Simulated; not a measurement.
# Li15Nb17O48 at 3 levels of theory: results, times and hardware

The system is a supercell of composition Li15Nb17O48 with a charge of −1 per cell. A run at the HSE06 level (80 atoms, 1×1×1 k mesh) took 5.7 min, on 8 threads of an Arm Neoverse V2, building on an earlier run. Every run below took under ten minutes.

Cell: 80 atoms, edges of 11.101 Å, angles of 55.7°, 10.90 Å³ per atom. Single points with forces, run with an electronic-structure code. Settings: a 1×1×1 k mesh; spin-polarised; total moment held. Each run used 8 threads of an Arm Neoverse V2.

| Method | Basis | Gap (eV) | Largest force (eV/Å) | Net moment (μB) | Wall time | Notes |
| --- | --- | --- | --- | --- | --- | --- |
| PBE | PAW (an earlier set), 420 eV | 0.35 | 0.033 | 1.00 | 5.5 s | started from an earlier run |
| r²SCAN | PAW (an earlier set), 500 eV | 0.54 | 0.221 | 1.00 | 42 s |  |
| HSE06 | PAW (an earlier set), 420 eV | 1.09 | 0.671 | 1.00 | 5.7 min | started from an earlier run; also populations, field gradients and analysis of states |

No ratio to PBE is drawn for r²SCAN or HSE06, since the runs differ in settings. From PBE to HSE06 the gap goes from 0.35 to 1.09 eV.

The HSE06 run was launched with `dft run input.yaml --threads 8 --pin off --max-ram 18841MiB --backend cpu --events-out ev --progress --plain --runs-dir out`.

Times are wall-clock times, each measured once on a shared host, where other jobs can slow it. The times of the program are those of a development build of December 2026. With spin, its times can include a search for a lower state. Gaps lie between the cell's highest filled and lowest empty level on the k mesh. The 1×1×1 mesh is coarse, and a denser one would cost more. Results belong to these settings; their convergence is not shown here.
